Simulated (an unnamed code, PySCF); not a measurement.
# C5H7F: results and run times by method

C5H7F (SMILES C#CC(C)(C)F) has 13 atoms, and is taken here as neutral and with spin multiplicity 1. A run at the CCSD(T)/def2-TZVPP level (284 basis functions) took 2.6 min in the unnamed code, on 4 threads of an Intel Xeon 6975P-C (Granite Rapids). Every run below took under five minutes.

Neighbour distances: C–F 1.40 Å, C–C 1.20 to 1.52 Å, C–H 1.06 to 1.09 Å. Single points, run with the unnamed code. Hardware for each run: 4 threads of an Intel Xeon 6975P-C (Granite Rapids).

| Method | Basis | Energy (hartree) | Correlation energy (hartree) | HOMO–LUMO gap (eV) | Dipole (D) | Wall time | Notes |
| --- | --- | --- | --- | --- | --- | --- | --- |
| BLYP-D4 | def2-TZVPP (284 functions) | −294.55443 | – | 6.20 | – | 1.4 s |  |
| revPBE-D4 | def2-TZVPP (284 functions) | −294.57341 | – | 6.23 | – | 1.4 s |  |
| B97M-V | def2-TZVPP (284 functions) | −294.60805 | – | 6.84 | – | 4.3 s |  |
| r²SCAN-D4 | def2-TZVPP (284 functions) | −294.47587 | – | 6.73 | 1.87 | 2.5 s | also forces |
| BHLYP-D4 | def2-TZVPP (284 functions) | −294.48682 | – | 10.79 | – | 2.1 s |  |
| HSE06-D4 | def2-TZVPP (284 functions) | −294.28882 | – | 7.74 | – | 2.2 s |  |
| PBE0-D4 | def2-TZVPP (284 functions) | −294.30526 | – | 8.53 | – | 1.9 s |  |
| PBE-QIDH | def2-TZVPP (284 functions) | −294.25785 | – | – | – | 4.5 s | 6 frozen orbitals |
| MP2 | def2-QZVPP (552 functions) | −294.06336 | −1.14346 | – | – | 19 s | 6 frozen orbitals |
| RPA@PBE | def2-TZVPP (284 functions) | −294.55887 | −1.71089 | – | – | 3.7 s | 6 frozen orbitals |
| CCSD(T) | def2-TZVPP (284 functions) | −294.05772 | −1.15056 | – | – | 2.6 min | 6 frozen orbitals |

With matching settings and hardware, PBE-QIDH/def2-TZVPP took about 3.3 times as long as BLYP-D4/def2-TZVPP, RPA@PBE/def2-TZVPP about 2.7 times and CCSD(T)/def2-TZVPP about 120 times. No ratio to BLYP-D4/def2-TZVPP is drawn for r²SCAN-D4/def2-TZVPP or MP2/def2-QZVPP, since the runs differ in settings.

Neighbour distances: C–F 1.40 Å, C–C 1.20 to 1.52 Å, C–H 1.06 to 1.09 Å. NMR calculations, computed with PySCF 2.14.0 (with in-house routines). Settings: pcSseg-2 (314 functions); density fitting. Each one ran with 1 thread of an Arm Neoverse V2.

| Method | Mean C shielding (ppm) | Mean H shielding (ppm) | HOMO–LUMO gap (eV) |
| --- | --- | --- | --- |
| KT3 | 121.8 | 29.95 | 6.20 |
| ωB97X-D | 120.1 | 29.97 | 12.16 |

Each time is the wall time of a single run on a shared host, where other jobs can slow it. The times of the unnamed code are those of a development build of December 2026. Unless noted, its times include a search for a lower state from other starts. The results hold for the settings shown, and need not be converged.
